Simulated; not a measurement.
# C6H7ClF: results and run times by method

C6H7ClF (SMILES CC1(F)C=C(Cl)[CH+]C1) has 15 atoms, and is taken here with a charge of +1 and with spin multiplicity 1. A run at the CCSD(T)/def2-SVP level (151 basis functions) finished in 45 s, on 4 threads of an Arm Neoverse V2.

Neighbour distances: C–Cl 1.70 Å, C–F 1.37 Å, C–C 1.40 to 1.56 Å, C–H 1.10 to 1.12 Å. Single points, computed with an electronic-structure code. Each one ran with 4 threads of an Arm Neoverse V2.
- MP2 (def2-TZVPP, 357 functions; 12 frozen orbitals): 12 s; energy −791.42986 hartree, correlation energy −1.37777 hartree
- CCSD(T) (def2-SVP, 151 functions; 12 frozen orbitals): 45 s; energy −790.71457 hartree, correlation energy −1.20459 hartree

No cost ratio is given, since the runs differ in settings.

Another geometry was used too. Neighbour distances: C–Cl 1.69 Å, C–F 1.36 Å, C–C 1.39 to 1.55 Å, C–H 1.08 to 1.10 Å. Single point, computed with an electronic-structure code. Settings: def2-SVP (151 functions); no search from other starts. r²SCAN-D4 took 2.0 s on 4 threads of an Arm Neoverse V2. Result: energy −791.95998 hartree.

The CCSD(T)/def2-SVP run was launched with `dft run input.yaml --threads 4 --pin off --max-ram 7830MiB --events-out events.jsonl --progress --plain --runs-dir runs`.

Times are wall-clock times, each measured once on a host shared with other jobs, which makes it rough. The times of the program are those of a development build of December 2026. Unless noted, its times include a search for a lower state from other starts. The results hold for the settings shown, and need not be converged.
